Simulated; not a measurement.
# What BLYP and CCSD(T) cost for C2H4BFSi

C2H4BFSi (SMILES FC1=CB1[SiH3]) has 9 atoms, and is taken here as neutral and with spin multiplicity 1. A run at the CCSD(T)/def2-TZVPP level (222 basis functions) needed 2.1 min, on 2 threads of an Arm Neoverse V1.

Neighbour distances include: B–Si 1.99 Å, C–F 1.31 Å, C–C 1.33 Å, B–C 1.46 to 1.50 Å. Single points, run with an electronic-structure code. Each one ran with 2 threads of an Arm Neoverse V1.

| Method | Basis | Energy (hartree) | Correlation energy (hartree) | HOMO–LUMO gap (eV) | Dipole (D) | Wall time | Notes |
| --- | --- | --- | --- | --- | --- | --- | --- |
| BLYP-D4 | def2-TZVPP (222 functions) | −492.77344 | – | 5.26 | – | 2.9 s |  |
| revPBE-D4 | def2-TZVPP (222 functions) | −492.71461 | – | 5.22 | – | 2.8 s |  |
| B97M-V | def2-TZVPP (222 functions) | −492.72474 | – | 5.85 | – | 12 s |  |
| r²SCAN-D4 | def2-TZVPP (222 functions) | −492.68439 | – | 5.74 | 1.22 | 7.0 s | also forces |
| CAM-B3LYP-D4 | def2-TZVPP (222 functions) | −492.74144 | – | 10.08 | – | 4.4 s |  |
| HSE06-D4 | def2-TZVPP (222 functions) | −492.45543 | – | 6.75 | – | 4.0 s |  |
| PBE0-D4 | def2-TZVPP (222 functions) | −492.47283 | – | 7.53 | – | 3.8 s |  |
| B2PLYP | def2-TZVPP (222 functions) | −492.54401 | – | – | – | 6.5 s | 9 frozen orbitals |
| MP2 | def2-QZVPP (418 functions) | −491.97719 | −0.82052 | – | – | 25 s | 9 frozen orbitals |
| RPA@PBE | def2-TZVPP (222 functions) | −492.34419 | −1.26305 | – | – | 6.5 s | 9 frozen orbitals |
| CCSD(T) | def2-TZVPP (222 functions) | −491.97179 | −0.83252 | – | – | 2.1 min | 9 frozen orbitals |

With matching settings and hardware, B2PLYP/def2-TZVPP took about 2.3 times as long as BLYP-D4/def2-TZVPP, RPA@PBE/def2-TZVPP about 2.3 times and CCSD(T)/def2-TZVPP about 45 times. No ratio to BLYP-D4/def2-TZVPP is drawn for r²SCAN-D4/def2-TZVPP or MP2/def2-QZVPP, since the runs differ in settings.

The CCSD(T)/def2-TZVPP run was launched with `dft run in.yaml --threads 2 --pin off --events-out ev --progress --plain --max-ram 4352MiB`.

Each time is the wall time of a single run on a host shared with other jobs, which makes it rough. The times of the program are those of a development build of December 2026. Unless noted, its times include a search for a lower state from other starts. The results hold for the settings shown, and need not be converged.
